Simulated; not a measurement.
# How long does r²SCAN take for C3H2FSn?

C3H2FSn has 7 atoms, and is taken here with a charge of +1 and with spin multiplicity 1. A run at the r²SCAN-D4/def2-SVP level (92 basis functions) took 3.3 s, on 1 thread of an Arm Neoverse V1. Every run below took under ten seconds.

Neighbour distances: Sn–C 2.23 Å, C–F 1.33 Å, C–C 1.31 to 1.32 Å, C–H 1.09 to 1.11 Å. Single points, computed with an electronic-structure code. Each one ran with 1 thread of an Arm Neoverse V1.
- r²SCAN-D4 (def2-SVP, 92 functions; no search from other starts; core potential): 3.3 s; energy −429.09716 hartree
- HF (STO-3G, 49 functions): 0.70 s; energy −6174.41445 hartree

No ratio is drawn from the two times, since the runs differ in settings.

The r²SCAN-D4/def2-SVP run was launched with `dft run input.yaml --threads 1 --pin off --max-ram 2610MiB --events-out events.jsonl --progress --plain --runs-dir runs`.

Times are wall-clock times, each measured once on a shared host, where other jobs can slow it. The times of the program are those of a development build of December 2026. Unless noted, its times include a search for a lower state from other starts. Results belong to these settings; their convergence is not shown here.
